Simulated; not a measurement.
# How long does CCSD(T) take for CHBr2Cl?

CHBr2Cl has 5 atoms, and is taken here with a charge of +1 and with spin multiplicity 2. A run at the CCSD(T)/def2-SVP level (101 basis functions) needed 6.0 min, on 1 thread of an Arm Neoverse V2. Every run below took under ten minutes.

Neighbour distances: C–Br 1.93 Å, C–Cl 1.75 Å, C–H 1.08 Å. Single points, run with an electronic-structure code. Settings: def2-SVP (101 functions); unrestricted. Each run used 1 thread of an Arm Neoverse V2.

| Method | Energy (hartree) | Correlation energy (hartree) | Wall time | Notes |
| --- | --- | --- | --- | --- |
| PBE | −5645.03367 | – | 25 s |  |
| revPBE | −5645.50678 | – | 26 s |  |
| r²SCAN | −5645.96118 | – | 72 s |  |
| HF | −5641.56885 | – | 37 s |  |
| HSE06 | −5645.23084 | – | 56 s |  |
| PBE0 | −5645.23034 | – | 42 s |  |
| ωB97M-V | −5645.69057 | – | 6.9 min |  |
| PBE-QIDH | −5644.43770 | – | 1.8 min | 24 frozen orbitals |
| MP2 | −5642.28547 | −0.71662 | 74 s | 24 frozen orbitals |
| RPA@PBE | −5642.62962 | −1.12236 | 56 s | 24 frozen orbitals |
| CCSD(T) | −5642.33787 | −0.76902 | 6.0 min | 24 frozen orbitals |

No ratio to PBE is drawn for the higher levels, because of different settings or searches for a lower state. MP2 gives 93 % of the correlation energy of CCSD(T). The T1 diagnostic reaches 0.049, so coupled cluster is less dependable here than usual.

The CCSD(T) run was launched with `dft run job.yaml --threads 1 --pin off --max-ram 3480MiB --events-out events.jsonl --progress --plain --runs-dir runs`.

Each time is the wall time of a single run on a shared host, where other jobs can slow it. The times of the program are those of a development build of December 2026. Unless noted, its times include a search for a lower state from other starts. Results belong to these settings; their convergence is not shown here.
